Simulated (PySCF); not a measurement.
# The cost of calculations on C2H5BBrCl

C2H5BBrCl (SMILES CCB(Cl)Br) has 10 atoms, and is taken here as neutral and with spin multiplicity 1. An NMR calculation at the B3LYP/pcSseg-2 level (284 basis functions) finished in 66 s in PySCF, on 1 thread of an Arm Neoverse V1. Every run below took under five minutes.

Neighbour distances include: B–Br 1.92 Å, B–Cl 1.75 Å, C–C 1.52 Å, B–C 1.56 Å. NMR calculations, run with PySCF 2.14.0 (with in-house routines). Settings: pcSseg-2 (284 functions); density fitting.
- KT2: 59 s on 1 thread of an Arm Neoverse V1; mean C shielding 161.2 ppm, mean H shielding 29.77 ppm, HOMO–LUMO gap 4.86 eV
- PBE: 54 s on 1 thread of an Arm Neoverse V1; mean C shielding 158.0 ppm, mean H shielding 29.76 ppm, HOMO–LUMO gap 4.76 eV
- B3LYP: 66 s on 1 thread of an Arm Neoverse V1; mean C shielding 158.6 ppm, mean H shielding 30.01 ppm, HOMO–LUMO gap 6.55 eV
- PBE0: 31 s on 1 thread of an Arm Neoverse V2; mean C shielding 164.1 ppm, mean H shielding 29.89 ppm, HOMO–LUMO gap 7.00 eV

At the same numerical settings on the same kind of machine, B3LYP took about 1.1 times as long as KT2. No ratio to KT2 is drawn for PBE0, since the runs differ in hardware.

Times are wall-clock times, each measured once on a host shared with other jobs, which makes it rough. Results belong to these settings; their convergence is not shown here.
